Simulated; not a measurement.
# What HF and r²SCAN cost for C5H7NO3

C5H7NO3 (SMILES NC(O)=C1CC(=O)CO1) has 16 atoms, and is taken here as neutral and with spin multiplicity 1. A run at the r²SCAN-D4/def2-SVP level (161 basis functions) finished in 2.6 s, on 2 threads of an Intel Xeon Platinum 8488C (Sapphire Rapids). Every run below took under ten seconds.

Neighbour distances include: C–O 1.20 to 1.41 Å, C–N 1.39 Å, C–C 1.34 to 1.52 Å, O–H 0.96 Å. Single points, computed with an electronic-structure code. Hardware for each run: 2 threads of an Intel Xeon Platinum 8488C (Sapphire Rapids).

| Method | Basis | Energy (hartree) | HOMO–LUMO gap (eV) | Wall time | Notes |
| --- | --- | --- | --- | --- | --- |
| r²SCAN-D4 | def2-SVP (161 functions) | −474.52478 | 2.35 | 2.6 s | no search from other starts |
| HF | STO-3G (52 functions) | −466.32146 | – | 0.48 s |  |

No cost ratio is given, since the runs differ in settings.

The r²SCAN-D4/def2-SVP run was launched with `dft run input.yaml --threads 2 --pin off --max-ram 5220MiB --events-out events.jsonl --progress --plain --runs-dir runs`.

Each time is the wall time of a single run on a host shared with other jobs, which makes it rough. The program was a development build of December 2026, and later builds may differ in speed. Unless noted, its times include a search for a lower state from other starts. Results belong to these settings; their convergence is not shown here.
